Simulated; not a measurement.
# How long does r²SCAN take for Mg3Yb4H14?

The system is a periodic cell of composition Mg3Yb4H14. A run at the r²SCAN level (21 atoms, 5×5×4 k mesh) took 1.7 min, on 1 thread of an Arm Neoverse V2. Every run below took under five minutes.

Cell: 21 atoms, space group P-62m, edges of 6.200, 6.200 and 6.780 Å, angles of 90°, 90° and 120°, 10.75 Å³ per atom. Single points with forces, stress, populations and field gradients, run with an electronic-structure code. Settings: a 5×5×4 k mesh; no spin polarisation. Each run used 1 thread of an Arm Neoverse V2.

| Method | Basis | Gap (eV) | Pressure (GPa) | Largest force (eV/Å) | Wall time | Notes |
| --- | --- | --- | --- | --- | --- | --- |
| PBE | PAW, 420 eV | 0.71 | −0.9 | 0.288 | 43 s |  |
| r²SCAN | PAW, 500 eV | 0.80 | −1.9 | 0.240 | 1.7 min | also fields on a grid |

No cost ratio is given, since the runs differ in settings.

The r²SCAN run was launched with `dft run input.yaml --threads 1 --pin off --max-ram 2560MiB --backend cpu --events-out ev --progress --plain --runs-dir out`.

Each time is the wall time of a single run on a shared host, where other jobs can slow it. The program was a development build of December 2026, and later builds may differ in speed. Gaps are read on the k mesh, which can miss the band edges. The results hold for the settings shown, and need not be converged.
